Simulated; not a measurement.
# AlSiPH3: results and run times by method

AlSiPH3 (SMILES [AlH+][P]=[SiH2]) has 6 atoms, and is taken here with a charge of +1 and with spin multiplicity 1. A run at the r²SCAN-D4/def2-SVP level (69 basis functions) needed 0.56 s, on 2 threads of an Intel Xeon 6975P-C (Granite Rapids). Every run below took under ten seconds.

Neighbour distances: Si–P 2.15 Å, Al–P 2.24 Å, Si–H 1.46 to 1.47 Å, Al–H 1.58 Å. Single points, computed with an electronic-structure code. Each one ran with 2 threads of an Intel Xeon 6975P-C (Granite Rapids).
- r²SCAN-D4 (def2-SVP, 69 functions; no search from other starts): 0.56 s; energy −874.42057 hartree, HOMO–LUMO gap 3.29 eV
- HF (STO-3G, 30 functions): 0.08 s; energy −863.06889 hartree

No ratio is drawn from the two times, since the runs differ in settings.

The r²SCAN-D4/def2-SVP run was launched with `dft run input.yaml --threads 2 --pin off --max-ram 4350MiB --events-out events.jsonl --progress --plain --runs-dir runs`.

Each time is the wall time of a single run on a shared host, where other jobs can slow it. The program was a development build of December 2026, and later builds may differ in speed. Unless noted, its times include a search for a lower state from other starts. The results hold for the settings shown, and need not be converged.
